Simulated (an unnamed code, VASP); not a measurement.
# The cost of calculations on PtSb

The system is a crystal of composition PtSb. A run at the HSE06 level (4 atoms, 5×5×4 k mesh) took 30 s in the unnamed code, on 4 threads of an Arm Neoverse V1.

Cell: 4 atoms, space group P6_3/mmc, edges of 4.120, 4.120 and 5.470 Å, angles of 90°, 90° and 120°, 20.10 Å³ per atom. Single points with forces, run with the unnamed code. Settings: no spin polarisation.

| Method | Basis | k mesh | Gap (eV) | Pressure (GPa) | Wall time | Hardware | Notes |
| --- | --- | --- | --- | --- | --- | --- | --- |
| PBE | PAW, 420 eV | 6×6×4 | none | 9.5 | 2.4 s | 1 thread, Intel Xeon Platinum 8488C (Sapphire Rapids) | also stress |
| r²SCAN | PAW, 600 eV | 7×7×5 | none | – | 3.5 s | 2 threads, Intel Xeon 6975P-C (Granite Rapids) |  |
| HSE06 | PAW, 600 eV | 5×5×4 | none | – | 30 s | 4 threads, Arm Neoverse V1 |  |

No ratio to PBE is drawn for r²SCAN or HSE06, since the runs differ in hardware and settings.

The starting cell is the same as above. Relaxations of cell and atoms, run with VASP 6.6.1. Settings: plane waves to 600 eV with PAW (Pt, Sb); no spin polarisation.

| Method | k mesh | Relaxed volume (Å³/atom) | Gap (eV) |
| --- | --- | --- | --- |
| PBEsol | 12×12×8 | 20.57 | none |
| r²SCAN | 9×9×6 | 20.88 | none |

r²SCAN includes a first step with PBE.

The HSE06 run was launched with `dft run input.yaml --threads 4 --pin off --max-ram 14336MiB --backend cpu --events-out ev --progress --plain --runs-dir out`.

Each time is the wall time of a single run on a host shared with other jobs, which makes it rough. The unnamed code was a development build of December 2026, and later builds may differ in speed. Results belong to these settings; their convergence is not shown here.
